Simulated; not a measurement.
# How long does HSE06 take for Sn16Se15F?

The system is a supercell of composition Sn16Se15F with a charge of +1 per cell. A run at the HSE06 level (32 atoms, 1×1×1 shifted k mesh) took 22 s, on one NVIDIA H100 GPU and 2 threads of an AMD EPYC 7R13 (Zen 3), building on an earlier run. Every run below took under a minute.

Cell: 32 atoms, edges of 11.812, 8.416 and 9.117 Å, angles of 90°, 28.32 Å³ per atom. Single points with forces, run with an electronic-structure code. Settings: a 1×1×1 shifted k mesh; no spin polarisation. Each run used one NVIDIA H100 GPU and 2 threads of an AMD EPYC 7R13 (Zen 3).

| Method | Basis | Gap (eV) | Largest force (eV/Å) | Wall time | Notes |
| --- | --- | --- | --- | --- | --- |
| LDA | PAW (an earlier set), 420 eV | 1.43 | 0.399 | 5.7 s |  |
| PBE | PAW (an earlier set), 550 eV | 1.50 | 0.024 | 10 s |  |
| r²SCAN | PAW (an earlier set), 500 eV | 1.72 | 0.341 | 8.4 s |  |
| HSE06 | PAW (an earlier set), 420 eV | 2.07 | 0.307 | 22 s | started from an earlier run; also populations and analysis of states |

No ratio to PBE is drawn for r²SCAN or HSE06, since the runs differ in settings. From LDA to HSE06 the gap goes from 1.43 to 2.07 eV. At one k point in this cell, the results of HSE06 may be off.

Each time is the wall time of a single run on a shared host, where other jobs can slow it. Other jobs may have used the GPU too. The times of the program are those of a development build of December 2026. Gaps lie between the cell's highest filled and lowest empty level on the k mesh. The 1×1×1 mesh is coarse, and a denser one would cost more. Results belong to these settings; their convergence is not shown here.
